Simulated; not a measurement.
# What LDA and MP2 cost for Cu2Zn5

Cu2Zn5 has 7 atoms, and is taken here as neutral and with spin multiplicity 1. A run at the MP2/def2-SVP level (217 basis functions) took 33 s, on 4 threads of an Arm Neoverse N1, building on an earlier run. Every run below took under a minute.

Neighbour distances: Zn–Zn 2.59 to 2.69 Å, Cu–Zn 2.48 to 2.77 Å, Cu–Cu 2.33 Å. Single points, run with an electronic-structure code. Settings: no search from other starts; started from an earlier run. Each run used 4 threads of an Arm Neoverse N1.

| Method | Basis | Energy (hartree) | Correlation energy (hartree) | HOMO–LUMO gap (eV) | Wall time | Notes |
| --- | --- | --- | --- | --- | --- | --- |
| LDA | def2-TZVP (330 functions) | −12158.21982 | – | 1.44 | 11 s |  |
| BLYP-D4 | def2-TZVP (330 functions) | −12178.80768 | – | 1.41 | 22 s |  |
| r²SCAN-D4 | def2-TZVP (330 functions) | −12178.03546 | – | 1.58 | 41 s |  |
| PBE0-D4 | def2-TZVP (330 functions) | −12176.39232 | – | 2.48 | 56 s |  |
| MP2 | def2-SVP (217 functions) | −12167.36739 | −2.20475 | – | 33 s | 63 frozen orbitals |

No ratio to LDA/def2-TZVP is drawn for r²SCAN-D4/def2-TZVP, PBE0-D4/def2-TZVP or MP2/def2-SVP, because of different settings or a start from an earlier run.

The MP2/def2-SVP run was launched with `dft run in.yaml --threads 4 --pin off --events-out ev --progress --plain --max-ram 8704MiB`.

Each time is the wall time of a single run on a shared host, where other jobs can slow it. The program was a development build of December 2026, and later builds may differ in speed. The results hold for the settings shown, and need not be converged.
